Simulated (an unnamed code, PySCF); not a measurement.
# C5H5BO2 at 3 levels of theory: results, times and hardware

C5H5BO2 (SMILES Bc1cc(=O)cco1) has 13 atoms, and is taken here as neutral and with spin multiplicity 1. A TDDFT calculation at the PBE0/def2-SVPD level (206 basis functions) finished in PySCF, on 1 thread of an Intel Xeon 6975P-C (Granite Rapids).

Neighbour distances include: C–O 1.22 to 1.36 Å, C–C 1.34 to 1.46 Å, B–C 1.55 Å, C–H 1.08 Å. Single points, computed with the unnamed code. Each one ran with 4 threads of an Arm Neoverse V2.

| Method | Basis | Energy (hartree) | Wall time | Notes |
| --- | --- | --- | --- | --- |
| r²SCAN-D4 | def2-SVP (137 functions) | −368.30887 | 1.5 s | no search from other starts |
| HF | STO-3G (45 functions) | −361.91862 | 0.16 s |  |

No cost ratio is given, since the runs differ in settings.

Neighbour distances include: C–O 1.22 to 1.36 Å, C–C 1.34 to 1.46 Å, B–C 1.55 Å, C–H 1.08 Å. TDDFT calculation with polarisability, run with PySCF 2.14.0 (with in-house routines). Settings: def2-SVPD (206 functions); density fitting; PBE0 (6 singlets and 2 triplets). Result: lowest singlet excitation 3.03 eV, HOMO–LUMO gap 4.38 eV.

The r²SCAN-D4/def2-SVP run was launched with `dft run input.yaml --threads 4 --pin off --max-ram 7830MiB --events-out events.jsonl --progress --plain --runs-dir runs`.

Each time is the wall time of a single run on a host shared with other jobs, which makes it rough. The unnamed code was a development build of December 2026, and later builds may differ in speed. Unless noted, its times include a search for a lower state from other starts. The results hold for the settings shown, and need not be converged.
